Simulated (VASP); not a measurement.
# How long does r²SCAN take for WHS2?

The system is a slab of composition WHS2. A run at the r²SCAN-D3(BJ) level (4 atoms, 9×9×1 k mesh) needed 9.8 min in VASP, with 1 MPI rank on an Intel Xeon Platinum 8488C (Sapphire Rapids).

Cell: 4 atoms, edges of 3.160, 3.160 and 20.152 Å, angles of 90°, 90° and 120°. Single points with forces, stress and populations, run with VASP 6.6.1. Settings: a 9×9×1 k mesh; spin-polarised.

| Method | Basis | Gap (eV) | Largest force (eV/Å) | Net moment (μB) | Wall time | Hardware | Notes |
| --- | --- | --- | --- | --- | --- | --- | --- |
| PBE-D3(BJ) | PAW (H, S, W_sv), 400 eV | 0.35 | 0.266 | 1.00 | 3.7 min | 1 MPI rank, AMD EPYC (Zen 5) |  |
| r²SCAN-D3(BJ) | PAW (H, S, W_sv), 440 eV | 0.70 | 0.152 | 1.00 | 9.8 min | 1 MPI rank, Intel Xeon Platinum 8488C (Sapphire Rapids) | also fields on a grid |

No cost ratio is given, since the runs differ in hardware and settings. The time of r²SCAN-D3(BJ) includes a first step with PBE, which took 3.3 min. A busy host probably lengthened the run of r²SCAN-D3(BJ).

Each step of the r²SCAN-D3(BJ) run was launched with `mpirun -np 1 vasp_std > vasp.out`.

Each time is the wall time of a single run on a host shared with other jobs, which makes it rough. Gaps lie between the cell's highest filled and lowest empty level on the k mesh. Results belong to these settings; their convergence is not shown here.
